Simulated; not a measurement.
# How long does r²SCAN take for CH4BeSeSi?

CH4BeSeSi has 8 atoms, and is taken here as neutral and with spin multiplicity 1. A run at the r²SCAN-D4/def2-SVP level (93 basis functions) finished in 1.9 s, on 2 threads of an Arm Neoverse V1. Every run below took under ten seconds.

Neighbour distances include: Si–Se 2.23 Å, C–Se 1.97 Å, Be–Se 2.42 Å, Be–Si 2.21 Å. Single points, computed with an electronic-structure code. Each run used 2 threads of an Arm Neoverse V1.

| Method | Basis | Energy (hartree) | Wall time | Notes |
| --- | --- | --- | --- | --- |
| r²SCAN-D4 | def2-SVP (93 functions) | −2745.75916 | 1.9 s | no search from other starts |
| HF | STO-3G (41 functions) | −2713.30978 | 0.20 s |  |

No ratio is drawn from the two times, since the runs differ in settings.

The r²SCAN-D4/def2-SVP run was launched with `dft run input.yaml --threads 2 --pin off --max-ram 4350MiB --events-out events.jsonl --progress --plain --runs-dir runs`.

Each time is the wall time of a single run on a shared host, where other jobs can slow it. The program was a development build of December 2026, and later builds may differ in speed. Unless noted, its times include a search for a lower state from other starts. The results hold for the settings shown, and need not be converged.
